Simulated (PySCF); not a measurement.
C5H9P: results and run times by method

C5H9P (SMILES C#CP(=C)(C)C) has 15 atoms, and is taken here as neutral and with spin multiplicity 1. An NMR calculation at the HSE06/6-31++G** level (166 basis functions) needed 29 s in PySCF, on 1 thread of an Arm Neoverse V2. Every run below took under a minute.

Neighbour distances: C–P 1.70 to 1.88 Å, C–C 1.20 Å, C–H 1.05 to 1.09 Å. NMR calculations, run with PySCF 2.14.0 (with in-house routines). Settings: density fitting. Hardware for each run: 1 thread of an Arm Neoverse V2.

Method  Basis                      Mean C shielding (ppm)  Mean H shielding (ppm)  HOMO–LUMO gap (eV)  Wall time  Notes
HSE06   6-31++G** (166 functions)  154.4                   30.51                   4.36                29 s
PBE0    pcSseg-1 (154 functions)   139.4                   30.44                   5.21                13 s       also field gradients

No ratio is drawn from the two times, since the runs differ in settings.

Each time is the wall time of a single run on a host shared with other jobs, which makes it rough. Results belong to these settings; their convergence is not shown here.
